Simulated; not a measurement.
# C4H9BrO: results and run times by method

C4H9BrO (SMILES CC(O)CCBr) has 15 atoms, and is taken here as neutral and with spin multiplicity 3, which need not be its ground state. A run at the PBE0/def2-SVPD level (216 basis functions) finished in 28 s, on 4 threads of an Arm Neoverse V1.

Neighbour distances include: C–Br 1.97 Å, C–O 1.43 Å, C–C 1.52 to 1.53 Å, O–H 0.97 Å. Single point, run with an electronic-structure code. Settings: def2-SVPD (216 functions); unrestricted. PBE0 took 28 s on 4 threads of an Arm Neoverse V1. Result: energy −2805.99185 hartree.

Another geometry was used too. Neighbour distances include: C–Br 1.95 Å, C–O 1.41 Å, C–C 1.52 to 1.53 Å, O–H 0.96 Å. Single point, run with an electronic-structure code. Settings: def2-SVP (147 functions); unrestricted; no search from other starts. r²SCAN-D4 took 7.5 s on 4 threads of an Arm Neoverse V1. Result: energy −2806.38269 hartree.

The PBE0/def2-SVPD run was launched with `dft run input.yaml --threads 4 --pin off --max-ram 7830MiB --events-out events.jsonl --progress --plain --runs-dir runs`.

Times are wall-clock times, each measured once on a host shared with other jobs, which makes it rough. The times of the program are those of a development build of December 2026. Unless noted, its times include a search for a lower state from other starts. The results hold for the settings shown, and need not be converged.
